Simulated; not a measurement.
# BeF2: results and run times by method

The system is a crystal of composition BeF2. A run at the r²SCAN level (6 atoms, 8×8×8 k mesh) finished in 9.2 s, on 1 thread of an Intel Xeon 6975P-C (Granite Rapids), building on an earlier run. Every run below took under ten seconds.

Cell: 6 atoms, space group Cmcm, edges of 9.815, 9.815 and 2.728 Å, angles of 90°, 90° and 164°, 12.04 Å³ per atom. Single points with analysis of states, computed with an electronic-structure code. Settings: an 8×8×8 k mesh; no spin polarisation; started from an earlier run. Each one ran with 1 thread of an Intel Xeon 6975P-C (Granite Rapids).
- PBE (plane waves to 420 eV with PAW): 4.4 s; gap 8.24 eV
- r²SCAN (plane waves to 500 eV with PAW): 9.2 s; gap 9.14 eV

No cost ratio is given, since the runs differ in settings.

The r²SCAN run was launched with `dft run input.yaml --threads 1 --pin off --max-ram 2560MiB --backend cpu --events-out ev --progress --plain --runs-dir out`.

Each time is the wall time of a single run on a shared host, where other jobs can slow it. The program was a development build of December 2026, and later builds may differ in speed. Gaps are read on the k mesh, which can miss the band edges. The results hold for the settings shown, and need not be converged.
